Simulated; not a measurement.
# How long does r²SCAN take for C3H5LiZn?

C3H5LiZn has 10 atoms, and is taken here as neutral and with spin multiplicity 1. A run at the r²SCAN-D4/def2-SVP level (107 basis functions) needed 2.9 s, on 2 threads of an Arm Neoverse V1. Every run below took under ten seconds.

Neighbour distances include: Zn–C 1.99 Å, Li–Zn 2.55 Å, C–C 1.49 to 1.50 Å, Li–C 2.27 Å. Single points, run with an electronic-structure code. Each run used 2 threads of an Arm Neoverse V1.

| Method | Basis | Energy (hartree) | Wall time | Notes |
| --- | --- | --- | --- | --- |
| r²SCAN-D4 | def2-SVP (107 functions) | −1903.59945 | 2.9 s | no search from other starts |
| HF | STO-3G (43 functions) | −1879.55839 | 1.6 s |  |

No cost ratio is given, since the runs differ in settings.

The r²SCAN-D4/def2-SVP run was launched with `dft run input.yaml --threads 2 --pin off --max-ram 4350MiB --events-out events.jsonl --progress --plain --runs-dir runs`.

Times are wall-clock times, each measured once on a shared host, where other jobs can slow it. The program was a development build of December 2026, and later builds may differ in speed. Unless noted, its times include a search for a lower state from other starts. The results hold for the settings shown, and need not be converged.
